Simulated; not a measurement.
# The cost of calculations on C3H8BrGa

C3H8BrGa (SMILES C[CH]1[Br+][GaH-]1[CH3]) has 13 atoms, and is taken here as neutral and with spin multiplicity 1. A run at the CCSD(T)/def2-SVP level (146 basis functions) took 94 s, on 2 threads of an Intel Xeon at 2.5 GHz (Skylake/Cascade Lake). Every run below took under five minutes.

Neighbour distances include: Ga–Br 2.78 Å, C–Br 2.05 Å, Ga–C 1.96 to 1.99 Å, C–C 1.51 Å. Single points, run with an electronic-structure code. Each one ran with 2 threads of an Intel Xeon at 2.5 GHz (Skylake/Cascade Lake).
- MP2 (def2-TZVPP, 301 functions; 21 frozen orbitals): 37 s; energy −4615.00649 hartree, correlation energy −1.04366 hartree
- CCSD(T) (def2-SVP, 146 functions; 21 frozen orbitals): 94 s; energy −4614.21949 hartree, correlation energy −0.95065 hartree

No ratio is drawn from the two times, since the runs differ in settings.

Another geometry was used too. Neighbour distances include: Ga–Br 2.57 Å, C–Br 2.08 Å, Ga–C 2.02 to 2.05 Å, C–C 1.51 Å. Single point, run with an electronic-structure code. Settings: def2-SVP (146 functions); no search from other starts. r²SCAN-D4 took 6.3 s on 2 threads of an Intel Xeon at 2.5 GHz (Skylake/Cascade Lake). Result: energy −4617.40095 hartree, HOMO–LUMO gap 4.97 eV.

The CCSD(T)/def2-SVP run was launched with `dft run input.yaml --threads 2 --pin off --max-ram 5220MiB --events-out events.jsonl --progress --plain --runs-dir runs`.

Times are wall-clock times, each measured once on a host shared with other jobs, which makes it rough. The times of the program are those of a development build of December 2026. Unless noted, its times include a search for a lower state from other starts. Results belong to these settings; their convergence is not shown here.
